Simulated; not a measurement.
# C5H6F2S: results and run times by method

C5H6F2S (SMILES FC1CC(=S)CC1F) has 14 atoms, and is taken here as neutral and with spin multiplicity 1. A run at the r²SCAN-D4/def2-SVP level (146 basis functions) finished in 2.3 s, on 4 threads of an Arm Neoverse V2. Every run below took under ten seconds.

Neighbour distances: C–S 1.62 Å, C–F 1.37 Å, C–C 1.50 to 1.54 Å, C–H 1.09 to 1.10 Å. Single points, run with an electronic-structure code. Each run used 4 threads of an Arm Neoverse V2.

| Method | Basis | Energy (hartree) | Wall time | Notes |
| --- | --- | --- | --- | --- |
| r²SCAN-D4 | def2-SVP (146 functions) | −791.35032 | 2.3 s | no search from other starts |
| HF | STO-3G (50 functions) | −779.75217 | 0.20 s |  |

No ratio is drawn from the two times, since the runs differ in settings.

The r²SCAN-D4/def2-SVP run was launched with `dft run input.yaml --threads 4 --pin off --max-ram 7830MiB --events-out events.jsonl --progress --plain --runs-dir runs`.

Each time is the wall time of a single run on a shared host, where other jobs can slow it. The program was a development build of December 2026, and later builds may differ in speed. Unless noted, its times include a search for a lower state from other starts. The results hold for the settings shown, and need not be converged.
